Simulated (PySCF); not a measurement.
How long does PBE0 take for C4H5N?

C4H5N (SMILES [H]N=CC1C=C1) has 10 atoms, and is taken here as neutral and with spin multiplicity 1. An NMR calculation at the PBE0/pcSseg-1 level (110 basis functions) needed 5.5 s in PySCF, on 1 thread of an Arm Neoverse V1.

Neighbour distances: C–N 1.26 Å, C–C 1.29 to 1.51 Å, N–H 1.02 Å, C–H 1.06 to 1.10 Å. NMR calculation, computed with PySCF 2.14.0 (with in-house routines). Settings: pcSseg-1 (110 functions); density fitting; continuum solvent, chloroform. PBE0 took 5.5 s on 1 thread of an Arm Neoverse V1. Result: mean C shielding 73.1 ppm, mean H shielding 24.62 ppm, HOMO–LUMO gap 6.75 eV.

Another geometry was used too. Neighbour distances: C–N 1.26 Å, C–C 1.30 to 1.51 Å, N–H 1.02 Å, C–H 1.07 to 1.10 Å. NMR calculation, run with PySCF 2.14.0 (with in-house routines). Settings: 6-311+G(2d,p) (165 functions); density fitting. CAM-B3LYP took 12 s on 1 thread of an Arm Neoverse V1. Result: mean C shielding 71.9 ppm, mean H shielding 24.97 ppm, HOMO–LUMO gap 9.00 eV.

Each time is the wall time of a single run on a host shared with other jobs, which makes it rough. The results hold for the settings shown, and need not be converged.
